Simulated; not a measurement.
MoCl at 10 levels of theory: results, times and hardware

MoCl has 2 atoms, and is taken here with a charge of +1 and with spin multiplicity 7, which need not be its ground state. A run at the CCSDT(Q)/def2-TZVPP level (98 basis functions) needed 24 s, on one NVIDIA H100 GPU and 2 threads of an AMD EPYC 7R13 (Zen 3). Every run below took under a minute.

Neighbour distances: Mo–Cl 2.64 Å. Single points, computed with an electronic-structure code. Settings: unrestricted; core potential.

Method    Basis                       Energy (hartree)  Correlation energy (hartree)  Wall time  Hardware                                            Notes
PBE       def2-TZVPP (98 functions)   −527.83554        –                             4.2 s      1 × NVIDIA H100 + 2 threads, AMD EPYC 7R13 (Zen 3)
r²SCAN    def2-TZVPP (98 functions)   −528.02087        –                             3.6 s      1 × NVIDIA H100 + 2 threads, AMD EPYC 7R13 (Zen 3)
HF        def2-TZVPP (98 functions)   −526.81935        –                             4.2 s      1 thread, AMD EPYC 7R13 (Zen 3)
B3LYP     def2-TZVPP (98 functions)   −528.04572        –                             2.3 s      1 × NVIDIA H100 + 2 threads, AMD EPYC 7R13 (Zen 3)
HSE06     def2-TZVPP (98 functions)   −527.85024        –                             4.6 s      1 × NVIDIA H100 + 2 threads, AMD EPYC 7R13 (Zen 3)
PBE0      def2-TZVPP (98 functions)   −527.85883        –                             4.0 s      1 × NVIDIA H100 + 2 threads, AMD EPYC 7R13 (Zen 3)
B2PLYP    def2-TZVPP (98 functions)   −527.71015        –                             4.8 s      1 × NVIDIA H100 + 2 threads, AMD EPYC 7R13 (Zen 3)  9 frozen orbitals
RPA@PBE   def2-TZVPP (98 functions)   −527.23674        −0.44116                      7.5 s      1 × NVIDIA H100 + 2 threads, AMD EPYC 7R13 (Zen 3)  9 frozen orbitals
CCSD(T)   def2-TZVPP (98 functions)   −527.08414        −0.26478                      28 s       1 × NVIDIA H100 + 2 threads, AMD EPYC 7R13 (Zen 3)  9 frozen orbitals
CCSD(T)   def2-QZVPP (151 functions)  −527.12038        −0.28699                      21 s       1 × NVIDIA H100 + 2 threads, AMD EPYC 7R13 (Zen 3)  9 frozen orbitals
CCSDT(Q)  def2-TZVPP (98 functions)   −527.08538        −0.26602                      24 s       1 × NVIDIA H100 + 2 threads, AMD EPYC 7R13 (Zen 3)  9 frozen orbitals

No ratio to PBE/def2-TZVPP is drawn for the higher levels, because of different settings or searches for a lower state. CCSDT(Q)/def2-TZVPP lies 1.24 millihartree below CCSD(T)/def2-TZVPP. A busy host probably lengthened the runs of B3LYP/def2-TZVPP and B2PLYP/def2-TZVPP.

The CCSDT(Q)/def2-TZVPP run was launched with:
    dft run in.yaml --threads 2 --pin off --events-out ev --progress --plain --max-ram 16896MiB --backend cuda --devices 0, --max-vram 18GiB

Times are wall-clock times, each measured once on a host shared with other jobs, which makes it rough. Other jobs may have used the GPU too. The program was a development build of December 2026, and later builds may differ in speed. Unless noted, its times include a search for a lower state from other starts. The results hold for the settings shown, and need not be converged.
